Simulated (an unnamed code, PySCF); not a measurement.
# What r²SCAN and CCSD(T) cost for C3H3F2N

C3H3F2N (SMILES N#CC(F)CF) has 9 atoms, and is taken here as neutral and with spin multiplicity 1. A run at the CCSD(T)/def2-SVP level (99 basis functions) took 9.9 s in the unnamed code, on 2 threads of an Intel Xeon.

Neighbour distances: C–F 1.36 Å, C–N 1.16 Å, C–C 1.47 to 1.52 Å, C–H 1.10 Å. Single points, run with the unnamed code. Each run used 2 threads of an Intel Xeon.
- MP2 (def2-TZVPP, 228 functions; 6 frozen orbitals): 6.0 s; energy −369.96208 hartree, correlation energy −1.16056 hartree
- CCSD(T) (def2-SVP, 99 functions; 6 frozen orbitals): 9.9 s; energy −369.32413 hartree, correlation energy −0.97057 hartree

No ratio is drawn from the two times, since the runs differ in settings.

Another geometry was used too. Neighbour distances: C–F 1.37 to 1.38 Å, C–N 1.14 Å, C–C 1.46 to 1.53 Å, C–H 1.09 to 1.10 Å. TDDFT calculation with polarisability and fields on a grid, computed with PySCF 2.14.0 (with in-house routines). Settings: def2-SVPD (150 functions); density fitting; PBE0 (6 singlets and 2 triplets). Result: lowest singlet excitation 7.38 eV, HOMO–LUMO gap 9.47 eV.

Neighbour distances: C–F 1.37 to 1.38 Å, C–N 1.14 Å, C–C 1.46 to 1.53 Å, C–H 1.09 to 1.10 Å. Single point, computed with the unnamed code. Settings: def2-SVP (99 functions); no search from other starts. r²SCAN-D4 took 1.4 s on 2 threads of an Intel Xeon. Result: energy −370.04482 hartree.

The CCSD(T)/def2-SVP run was launched with `dft run input.yaml --threads 2 --pin off --max-ram 4350MiB --events-out events.jsonl --progress --plain --runs-dir runs`.

Each time is the wall time of a single run on a host shared with other jobs, which makes it rough. The times of the unnamed code are those of a development build of December 2026. Unless noted, its times include a search for a lower state from other starts. The results hold for the settings shown, and need not be converged.
